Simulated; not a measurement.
# How long does CCSD(T) take for C4H13InOSi?

C4H13InOSi has 20 atoms, and is taken here as neutral and with spin multiplicity 1. A run at the CCSD(T)/def2-SVP level (165 basis functions) needed 1.7 min, on 8 threads of an Intel Xeon at 2.5 GHz (Skylake/Cascade Lake). Every run below took under five minutes.

Neighbour distances include: In–O 2.03 Å, In–C 2.16 to 2.17 Å, Si–O 1.63 Å, C–C 1.52 Å. Single points, run with an electronic-structure code. Settings: core potential. Each one ran with 8 threads of an Intel Xeon at 2.5 GHz (Skylake/Cascade Lake).

| Method | Basis | Energy (hartree) | Dipole (D) | Wall time | Notes |
| --- | --- | --- | --- | --- | --- |
| LDA | def2-TZVPP | −711.68982 | 3.61 | 13 s | also forces |
| PBE-D4 | def2-TZVPP | −714.79972 | 3.69 | 16 s | also forces |
| B97M-V | def2-TZVPP | −715.16089 | 3.92 | 41 s | also forces |
| r²SCAN-D4 | def2-TZVPP | −715.16102 | 3.76 | 21 s | also forces |
| B3LYP-D4 | def2-TZVPP | −715.38088 | 3.75 | 30 s | also forces |
| PBE0-D4 | def2-TZVPP | −714.85757 | 3.76 | 29 s | also forces |
| ωB97M-V | def2-TZVPP | −715.04973 | 3.77 | 49 s | also forces |
| PBE-QIDH | def2-TZVPP | −714.52889 | – | 35 s |  |
| MP2 | def2-TZVPP | −713.56699 | – | 35 s |  |
| CCSD(T) | def2-SVP (165 functions) | −712.89202 | – | 1.7 min |  |

At the same numerical settings on the same kind of machine, r²SCAN-D4/def2-TZVPP took about 1.3 times as long as PBE-D4/def2-TZVPP, and ωB97M-V/def2-TZVPP about 3.1 times. No ratio to PBE-D4/def2-TZVPP is drawn for PBE-QIDH/def2-TZVPP, MP2/def2-TZVPP or CCSD(T)/def2-SVP, since the runs differ in settings.

The CCSD(T)/def2-SVP run was launched with `dft run input.yaml --threads 8 --pin off --max-ram 18432MiB --backend cpu --events-out ev --progress --plain --runs-dir out`.

Times are wall-clock times, each measured once on a host shared with other jobs, which makes it rough. The program was a development build of December 2026, and later builds may differ in speed. Unless noted, its times include a search for a lower state from other starts. Results belong to these settings; their convergence is not shown here.
